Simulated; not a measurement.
# C2H10BNO: results and run times by method

C2H10BNO (SMILES BN.COC) has 15 atoms, and is taken here as neutral and with spin multiplicity 1. A run at the r²SCAN-D4/def2-SVP level (120 basis functions) needed 2.5 s, on 2 threads of an Intel Xeon at 2.7 GHz.

Neighbour distances include: C–O 1.41 Å, B–N 1.37 Å, N–H 1.01 Å, C–H 1.09 to 1.10 Å. No bond of normal length joins C2H6O and BNH4, which come within 2.08 Å. Single points, run with an electronic-structure code. Each one ran with 2 threads of an Intel Xeon at 2.7 GHz.
- r²SCAN-D4 (def2-SVP, 120 functions; no search from other starts): 2.5 s; energy −236.73999 hartree
- HF (STO-3G, 35 functions): 0.31 s; energy −232.60267 hartree

No ratio is drawn from the two times, since the runs differ in settings.

The r²SCAN-D4/def2-SVP run was launched with `dft run input.yaml --threads 2 --pin off --max-ram 4350MiB --events-out events.jsonl --progress --plain --runs-dir runs`.

Times are wall-clock times, each measured once on a host shared with other jobs, which makes it rough. The times of the program are those of a development build of December 2026. Unless noted, its times include a search for a lower state from other starts. Results belong to these settings; their convergence is not shown here.
